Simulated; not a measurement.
# Li8Ba7MgF23 at 2 levels of theory: results, times and hardware

The system is a supercell of composition Li8Ba7MgF23 with a charge of −1 per cell. A run at the r²SCAN level (39 atoms, 1×1×1 shifted k mesh) took 12 s, on 7 threads of an Arm Neoverse V2. Every run below took under a minute.

Starting cell: 39 atoms, edges of 7.917 Å, angles of 90°, 12.72 Å³ per atom. Relaxation of the atoms, run with an electronic-structure code. Further output: populations. Settings: plane waves to 420 eV with PAW; a 1×1×1 shifted k mesh; no spin polarisation; symmetry off. PBEsol took 29 s on 7 threads of an Arm Neoverse V2. Result: gap 1.80 eV.

Cell: 39 atoms, edges of 7.917 Å, angles of 90°, 12.72 Å³ per atom. Its atoms' positions may differ from those above. Single point with forces, populations and analysis of states, run with an electronic-structure code. Settings: plane waves to 500 eV with PAW; a 1×1×1 shifted k mesh; no spin polarisation; symmetry off. r²SCAN took 12 s on 7 threads of an Arm Neoverse V2. Result: gap 1.82 eV, largest force 0.125 eV/Å.

The r²SCAN run was launched with `dft run in.yaml --threads 7 --pin off --max-ram 13300MiB --runs-dir r --events-out ev --progress --plain`.

Times are wall-clock times, each measured once on a host shared with other jobs, which makes it rough. The program was a development build of December 2026, and later builds may differ in speed. Gaps lie between the cell's highest filled and lowest empty level on the k mesh. The 1×1×1 mesh is coarse, and a denser one would cost more. The results hold for the settings shown, and need not be converged.
